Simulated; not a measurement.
# Timings for NiH12O6: LDA, PBE0 and more

NiH12O6 has 19 atoms, and is taken here with a charge of +2 and with spin multiplicity 3, which need not be its ground state. A geometry optimisation at the PBE0-D4/def2-TZVP level (303 basis functions) finished in 7.4 min, on 4 threads of an Arm Neoverse N1. Every run below took under ten minutes.

Neighbour distances at the start: Ni–O 2.07 Å, O–H 0.98 Å. Geometry optimisations, computed with an electronic-structure code. Settings: unrestricted.

| Method | Basis | Energy (hartree) | Wall time | Hardware |
| --- | --- | --- | --- | --- |
| LDA | def2-SVP (175 functions) | −1959.90471 | 21 s | 4 threads, Intel Xeon Platinum 8259CL (Cascade Lake) |
| HF | def2-SVP (175 functions) | −1962.13713 | 2.1 min | 4 threads, Intel Xeon Platinum 8259CL (Cascade Lake) |
| PBE0-D4 | def2-TZVP (303 functions) | −1965.94465 | 7.4 min | 4 threads, Arm Neoverse N1 |

No ratio to LDA/def2-SVP is drawn for PBE0-D4/def2-TZVP, since the runs differ in hardware and settings.

The PBE0-D4/def2-TZVP run was launched with `dft run input.yaml --threads 4 --pin off --max-ram 10240MiB --backend cpu --events-out ev --progress --plain --runs-dir out`.

Times are wall-clock times, each measured once on a host shared with other jobs, which makes it rough. The program was a development build of December 2026, and later builds may differ in speed. Unless noted, its times include a search for a lower state from other starts. Results belong to these settings; their convergence is not shown here.
